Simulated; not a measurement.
# Timings for C6H6N2Si: HF and r²SCAN

C6H6N2Si (SMILES C#Cc1nccc([SiH3])n1) has 15 atoms, and is taken here as neutral and with spin multiplicity 1. A run at the r²SCAN-D4/def2-SVP level (160 basis functions) took 4.5 s, on 2 threads of an Arm Neoverse V1.

Neighbour distances include: Si–C 1.90 Å, C–N 1.32 to 1.33 Å, C–C 1.20 to 1.42 Å, Si–H 1.46 to 1.47 Å. Single points, run with an electronic-structure code. Each run used 2 threads of an Arm Neoverse V1.

| Method | Basis | Energy (hartree) | HOMO–LUMO gap (eV) | Wall time | Notes |
| --- | --- | --- | --- | --- | --- |
| r²SCAN-D4 | def2-SVP (160 functions) | −630.58564 | 3.55 | 4.5 s | no search from other starts |
| HF | STO-3G (55 functions) | −620.89239 | – | 0.44 s |  |

No ratio is drawn from the two times, since the runs differ in settings.

The r²SCAN-D4/def2-SVP run was launched with `dft run input.yaml --threads 2 --pin off --max-ram 5220MiB --events-out events.jsonl --progress --plain --runs-dir runs`.

Times are wall-clock times, each measured once on a shared host, where other jobs can slow it. The program was a development build of December 2026, and later builds may differ in speed. Unless noted, its times include a search for a lower state from other starts. Results belong to these settings; their convergence is not shown here.
